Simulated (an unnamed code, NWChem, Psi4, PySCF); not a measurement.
# What PBE and CCSD(T) cost for C2H6O

C2H6O has 9 atoms, and is taken here with a charge of +1 and with spin multiplicity 2. A run at the CCSD(T)/cc-pVDZ level (72 basis functions) finished in 36 s in the unnamed code, on 1 thread of an Arm Neoverse V1.

Neighbour distances: C–O 1.41 Å, C–C 1.51 Å, O–H 0.96 Å, C–H 1.09 to 1.10 Å. Single points, run with the unnamed code. Settings: cc-pVDZ (72 functions); unrestricted. Each one ran with 1 thread of an Arm Neoverse V1.

| Method | Energy (hartree) | Correlation energy (hartree) | Wall time | Notes |
| --- | --- | --- | --- | --- |
| BLYP | −154.60279 | – | 7.5 s |  |
| PBE | −154.47405 | – | 7.8 s |  |
| r²SCAN | −154.57897 | – | 15 s |  |
| HF | −153.74742 | – | 2.4 s |  |
| HSE06 | −154.47790 | – | 11 s |  |
| PBE0 | −154.48592 | – | 11 s |  |
| ωB97M-V | −154.57874 | – | 96 s |  |
| PBE-QIDH | −154.41818 | – | 11 s | 3 frozen orbitals |
| MP2 | −154.18158 | −0.43416 | 2.4 s | 3 frozen orbitals |
| RPA@PBE | −154.47140 | −0.77543 | 14 s | 3 frozen orbitals |
| CCSD(T) | −154.24490 | −0.49748 | 36 s | 3 frozen orbitals |

No ratio to PBE is drawn for the higher levels, because of different settings or searches for a lower state. MP2 gives 87 % of the correlation energy of CCSD(T).

The geometry is the same as above. Single points, run with Psi4 1.11. Settings: cc-pVDZ (72 functions); unrestricted.

| Method | Energy (hartree) | Correlation energy (hartree) | Hardware | Notes |
| --- | --- | --- | --- | --- |
| PBE | −154.47405 | – | 1 thread, Intel Xeon Platinum 8559C (Emerald Rapids) |  |
| r²SCAN | −154.57898 | – | 1 thread, Intel Xeon Platinum 8559C (Emerald Rapids) | also forces |
| HF | −153.74742 | – | 1 thread, Intel Xeon Platinum 8223CL (Skylake/Cascade Lake) | also forces |
| HSE06 | −154.49860 | – | 1 thread, Intel Xeon Platinum 8223CL (Skylake/Cascade Lake) |  |
| B2PLYP | −154.49677 | – | 1 thread, Intel Xeon Platinum 8223CL (Skylake/Cascade Lake) | 3 frozen orbitals; density fitting for correlation |
| MP2 | −154.18158 | −0.43416 | 1 thread, Intel Xeon Platinum 8223CL (Skylake/Cascade Lake) | 3 frozen orbitals |
| MP3 | −154.21950 | −0.47208 | 1 thread, Intel Xeon Platinum 8559C (Emerald Rapids) | 3 frozen orbitals |
| CCSD | −154.23209 | −0.48467 | 1 thread, Intel Xeon Platinum 8223CL (Skylake/Cascade Lake) | 3 frozen orbitals |

MP2 gives 90 % of the correlation energy of CCSD. The T1 diagnostic reaches 0.047, so coupled cluster is less dependable here than usual.

The geometry is the same as above. Single points, computed with PySCF 2.14.0. Settings: cc-pVDZ (72 functions); unrestricted. Hardware for each run: 1 thread of an Arm Neoverse V1.

| Method | Energy (hartree) | Correlation energy (hartree) | Notes |
| --- | --- | --- | --- |
| PBE | −154.47405 | – |  |
| r²SCAN | −154.57897 | – |  |
| PBE0 | −154.48592 | – |  |
| B2PLYP | −154.49679 | – | 3 frozen orbitals |
| CCSD(T) | −154.24490 | −0.49748 | 3 frozen orbitals |

The geometry is the same as above. Single points, computed with NWChem 7.3.0. Settings: cc-pVDZ (72 functions); unrestricted.

| Method | Energy (hartree) | Correlation energy (hartree) | Hardware | Notes |
| --- | --- | --- | --- | --- |
| PBE | −154.47405 | – | 1 thread, AMD EPYC 7R43 (Zen 3) |  |
| M06-L | −154.64766 | – | 1 thread, AMD EPYC 9R45 (Zen 5) |  |
| HF | −153.74742 | – | 1 thread, Intel Xeon Platinum 8488C (Sapphire Rapids) |  |
| PBE0 | −154.48592 | – | 1 thread, AMD EPYC 9R45 (Zen 5) |  |
| B2PLYP | −154.49679 | – | 1 thread, Intel Xeon Platinum 8488C (Sapphire Rapids) | 3 frozen orbitals |
| MP2 | −154.18158 | −0.43416 | 1 thread, Intel Xeon Platinum 8488C (Sapphire Rapids) | 3 frozen orbitals |
| MP3 | −154.21950 | −0.47208 | 1 thread, Intel Xeon Platinum 8488C (Sapphire Rapids) | 3 frozen orbitals |
| CCSD(T) | −154.24490 | −0.49748 | 1 thread, Intel Xeon Platinum 8259CL (Cascade Lake) | 3 frozen orbitals |

MP2 gives 87 % of the correlation energy of CCSD(T).

The CCSD(T) (unnamed code) run was launched with `dft run molecule.yaml --threads 1 --pin off --max-ram 3480MiB --events-out events.jsonl --progress --plain --runs-dir runs`.

Times are wall-clock times, each measured once on a host shared with other jobs, which makes it rough. The times of the unnamed code are those of a development build of December 2026. Unless noted, its times include a search for a lower state from other starts. Results belong to these settings; their convergence is not shown here.
